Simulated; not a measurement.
# The cost of calculations on Zr2TiS4

The system is a crystal of composition Zr2TiS4. A run at the r²SCAN level (14 atoms, 6×4×10 k mesh) needed 3.6 min, on 1 thread of an Intel Xeon at 2.7 GHz. Every run below took under ten minutes.

Cell: 14 atoms, space group Pbam, edges of 6.426, 11.942 and 3.489 Å, angles of 90°, 19.13 Å³ per atom. Single points with forces and stress, run with an electronic-structure code. Settings: a 6×4×10 k mesh; no spin polarisation. Each run used 1 thread of an Intel Xeon at 2.7 GHz.
- PBE (plane waves to 420 eV with PAW; also bands on a path, DOS, populations and fields on a grid): 6.8 min; no gap, pressure 0.0 GPa, largest force 0.004 eV/Å
- r²SCAN (plane waves to 500 eV with PAW): 3.6 min; no gap, pressure −0.4 GPa, largest force 0.123 eV/Å

No cost ratio is given, since the runs differ in settings.

The r²SCAN run was launched with `dft run input.yaml --threads 1 --pin off --max-ram 2560MiB --backend cpu --events-out ev --progress --plain --runs-dir out`.

Each time is the wall time of a single run on a shared host, where other jobs can slow it. The times of the program are those of a development build of December 2026. The results hold for the settings shown, and need not be converged.
